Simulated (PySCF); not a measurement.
C7H5F3Se: results and run times by method

C7H5F3Se (SMILES C=C1C=C([SeH])C=C1C(F)(F)F) has 16 atoms, and is taken here as neutral and with spin multiplicity 1. A run at the PBE0/def2-SVP level (197 basis functions) needed 15 s in PySCF, on 1 thread of an Arm Neoverse V2. Every run below took under a minute.

Neighbour distances include: C–Se 1.88 Å, C–F 1.34 to 1.35 Å, C–C 1.34 to 1.49 Å, Se–H 1.45 Å. Single point, run with PySCF 2.14.0 (with in-house routines). Settings: def2-SVP (197 functions); density fitting; continuum solvent, acetonitrile. PBE0 took 15 s on 1 thread of an Arm Neoverse V2. Result: energy −2969.20546 hartree, HOMO–LUMO gap 3.84 eV, dipole 1.97 D.

The geometry is the same as above. NMR calculation, computed with PySCF 2.14.0 (with in-house routines). Settings: pcSseg-1 (236 functions); density fitting; continuum solvent, acetonitrile. KT2 took 28 s on 1 thread of an Arm Neoverse V2. Result: mean C shielding 55.3 ppm, mean H shielding 25.56 ppm, HOMO–LUMO gap 2.13 eV.

Each time is the wall time of a single run on a shared host, where other jobs can slow it. The results hold for the settings shown, and need not be converged.
